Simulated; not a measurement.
# The cost of calculations on Na2MgSb2O6

The system is a crystal of composition Na2MgSb2O6. A relaxation of cell and atoms at the r²SCAN level (11 atoms, 12×12×12 k mesh) took 31 min, on 1 thread of an Arm Neoverse V2.

Starting cell: 11 atoms, space group R-3, edges of 6.543 Å, angles of 50.6°, 14.00 Å³ per atom. Relaxations of cell and atoms, computed with an electronic-structure code. Settings: a 12×12×12 k mesh; no spin polarisation. Hardware for each run: 1 thread of an Arm Neoverse V2.
- PBE (plane waves to 420 eV with PAW): 18 min; relaxed volume 14.14 Å³/atom, no gap
- r²SCAN (plane waves to 500 eV with PAW): 31 min; relaxed volume 13.47 Å³/atom, no gap

No cost ratio is given, since the runs differ in settings.

The r²SCAN run was launched with `dft run input.yaml --threads 1 --pin off --max-ram 3072MiB --backend cpu --events-out ev --progress --plain --runs-dir out`.

Times are wall-clock times, each measured once on a host shared with other jobs, which makes it rough. The times of the program are those of a development build of December 2026. The results hold for the settings shown, and need not be converged.
